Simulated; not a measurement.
AlHSe at 11 levels of theory: results, times and hardware

AlHSe has 3 atoms, and is taken here with a charge of +1 and with spin multiplicity 4, which need not be its ground state. A run at the CCSDTQ/cc-pVDZ level (50 basis functions) finished in 60 s, on one NVIDIA H100 GPU and 2 threads of an AMD EPYC 7R13 (Zen 3). Every run below took under five minutes.

Neighbour distances: Al–Se 2.35 Å, Al–H 1.61 Å. Single points, computed with an electronic-structure code. Settings: cc-pVDZ (50 functions); unrestricted.

Method    Energy (hartree)  Correlation energy (hartree)  Wall time  Hardware                                            Notes
PBE       −2643.66645       –                             4.5 s      1 thread, AMD EPYC 7R13 (Zen 3)
r²SCAN    −2644.12595       –                             7.5 s      1 thread, AMD EPYC 7R13 (Zen 3)
HF        −2642.00561       –                             1.3 s      1 thread, AMD EPYC 7R13 (Zen 3)
B3LYP     −2644.22232       –                             3.5 s      1 thread, AMD EPYC 7R13 (Zen 3)
PBE0      −2643.76947       –                             2.7 s      1 thread, AMD EPYC 7R13 (Zen 3)
ωB97M-V   −2644.01529       –                             10 s       1 thread, AMD EPYC 7R13 (Zen 3)
B2PLYP    −2643.62523       –                             2.6 s      1 thread, AMD EPYC 7R13 (Zen 3)                     19 frozen orbitals
RPA@PBE   −2642.22288       −0.24633                      8.0 s      1 thread, AMD EPYC 7R13 (Zen 3)                     19 frozen orbitals
CCSD(T)   −2642.14427       −0.13867                      4.5 s      1 thread, AMD EPYC 7R13 (Zen 3)                     19 frozen orbitals
CCSDT(Q)  −2642.14520       −0.13959                      13 s       1 thread, AMD EPYC 7R13 (Zen 3)                     19 frozen orbitals
CCSDTQ    −2642.14523       −0.13962                      60 s       1 × NVIDIA H100 + 2 threads, AMD EPYC 7R13 (Zen 3)  19 frozen orbitals

No ratio to PBE is drawn for the higher levels, because of different hardware or searches for a lower state. CCSDTQ lies 0.96 millihartree below CCSD(T). A busy host probably lengthened the run of B3LYP.

The CCSDTQ run was launched with:
    dft run in.yaml --threads 2 --pin off --events-out ev --progress --plain --max-ram 16896MiB --backend cuda --devices 0, --max-vram 18GiB

Times are wall-clock times, each measured once on a host shared with other jobs, which makes it rough. Other jobs may have used the GPU too. The times of the program are those of a development build of December 2026. Unless noted, its times include a search for a lower state from other starts. The results hold for the settings shown, and need not be converged.
